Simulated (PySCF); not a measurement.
Timings for C4H5FO2: B97-D, PBE0 and more

C4H5FO2 (SMILES O=C1COC1CF) has 12 atoms, and is taken here as neutral and with spin multiplicity 1. An NMR calculation at the PBE0/pcSseg-1 level (144 basis functions) took 11 s in PySCF, on 1 thread of an Arm Neoverse V2.

Neighbour distances: C–F 1.37 Å, C–O 1.19 to 1.43 Å, C–C 1.50 to 1.54 Å, C–H 1.10 to 1.11 Å. NMR calculations, computed with PySCF 2.14.0 (with in-house routines). Settings: pcSseg-1 (144 functions); density fitting. Hardware for each run: 1 thread of an Arm Neoverse V2.

Method     Mean C shielding (ppm)  Mean H shielding (ppm)  HOMO–LUMO gap (eV)  Wall time
B97-D      58.1                    26.36                   4.15                17 s
OPBE       66.6                    26.17                   4.06                16 s
BHandHLYP  63.7                    26.64                   9.45                11 s
PBE0       62.5                    26.33                   6.70                11 s
mPW1PW91   61.7                    26.39                   6.72                11 s

At the same numerical settings on the same kind of machine, PBE0 took about 0.67 times as long as B97-D. A ratio under one can come from fewer iterations or a quieter host.

Times are wall-clock times, each measured once on a shared host, where other jobs can slow it. The results hold for the settings shown, and need not be converged.
